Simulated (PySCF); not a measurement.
# C3H12AlAs: results and run times by method

C3H12AlAs (SMILES C[CH](C)[AlH2-][AsH3+]) has 17 atoms, and is taken here as neutral and with spin multiplicity 1. An NMR calculation at the PBE0/pcSseg-1 level (176 basis functions) needed 45 s in PySCF, on 1 thread of an Arm Neoverse N1.

Neighbour distances include: Al–As 2.64 Å, Al–C 1.99 Å, C–C 1.53 Å, As–H 1.51 Å. NMR calculations, run with PySCF 2.14.0 (with in-house routines). Settings: pcSseg-1 (176 functions); density fitting. Each run used 1 thread of an Arm Neoverse N1.
- PBE0 (continuum solvent, water): 45 s; mean C shielding 167.2 ppm, mean H shielding 29.11 ppm, HOMO–LUMO gap 6.85 eV
- WP04: 42 s; mean C shielding 152.5 ppm, mean H shielding 29.72 ppm, HOMO–LUMO gap 5.79 eV

No cost ratio is given, since the runs differ in settings.

Times are wall-clock times, each measured once on a shared host, where other jobs can slow it. The results hold for the settings shown, and need not be converged.
